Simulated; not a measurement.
# Timings for C3H8BN: CAM-B3LYP and B3LYP

C3H8BN has 13 atoms, and is taken here with a charge of −1 and with spin multiplicity 2. A run at the B3LYP/def2-TZVPD level (257 basis functions) took 17 s, on 4 threads of an Arm Neoverse V2. Every run below took under five minutes.

Neighbour distances include: C–N 1.41 to 1.53 Å, B–N 1.35 Å, C–C 1.52 Å, B–C 1.63 Å. The geometry need not be a minimum. Single point with forces, computed with an electronic-structure code. Settings: aug-cc-pVTZ (414 functions); unrestricted. CAM-B3LYP took 90 s on 4 threads of an Arm Neoverse V2. Result: energy −198.66404 hartree.

Another geometry was used too. Neighbour distances include: C–N 1.52 to 1.68 Å, B–N 1.40 Å, C–C 1.66 Å, C–H 0.83 to 1.20 Å. The geometry need not be a minimum. Single point with forces, computed with an electronic-structure code. Settings: def2-TZVPD (257 functions); restricted open-shell; density fitting. B3LYP took 17 s on 4 threads of an Arm Neoverse V2. Result: energy −198.51981 hartree.

The B3LYP/def2-TZVPD run was launched with `dft run in.yaml --threads 4 --pin off --events-out ev --progress --plain --max-ram 10444MiB`.

Each time is the wall time of a single run on a shared host, where other jobs can slow it. The times of the program are those of a development build of December 2026. Unless noted, its times include a search for a lower state from other starts. Results belong to these settings; their convergence is not shown here.
